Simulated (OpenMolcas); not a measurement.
# Timings for AlB2H5: BLYP, CCSD(T) and more

AlB2H5 (SMILES B[BH][AlH2]) has 8 atoms, and is taken here as neutral and with spin multiplicity 1. A run at the CCSD(T)/cc-pVDZ-DK level (71 basis functions) needed 12 s in OpenMolcas, on 1 thread of an Arm Neoverse V1.

Neighbour distances: Al–B 2.10 Å, B–B 1.58 Å, Al–H 1.57 Å, B–H 1.18 Å. Single points, computed with OpenMolcas 26.06. Hardware for each run: 1 thread of an Arm Neoverse V1.

| Method | Basis | Energy (hartree) | Correlation energy (hartree) | HOMO–LUMO gap (eV) | Dipole (D) | Wall time | Notes |
| --- | --- | --- | --- | --- | --- | --- | --- |
| BLYP | def2-SVP (71 functions) | −294.87154 | – | 2.58 | 0.75 | 25 s | also forces |
| HF | def2-SVP (71 functions) | −293.99021 | – | 10.40 | 0.98 | 4.5 s | also forces |
| B3LYP | 6-31G* (59 functions) | −295.05450 | – | 4.16 | 0.86 | 20 s | Cartesian functions; also forces |
| PBE0 | def2-SVP (71 functions) | −294.71710 | – | 4.55 | 0.77 | 23 s | also forces |
| MP2 | def2-TZVP (129 functions) | −294.39534 | −0.26447 | – | – | 24 s | 7 frozen orbitals |
| CCSD(T) | cc-pVDZ-DK (71 functions) | −294.84181 | −0.28629 | – | – | 12 s | 7 frozen orbitals; sfX2C |

With matching settings and hardware, PBE0/def2-SVP took about as long as BLYP/def2-SVP. No ratio to BLYP/def2-SVP is drawn for B3LYP/6-31G*, MP2/def2-TZVP or CCSD(T)/cc-pVDZ-DK, since the runs differ in settings.

The CCSD(T)/cc-pVDZ-DK run was launched with `pymolcas run.input > run.log`.

Each time is the wall time of a single run on a shared host, where other jobs can slow it. The results hold for the settings shown, and need not be converged.
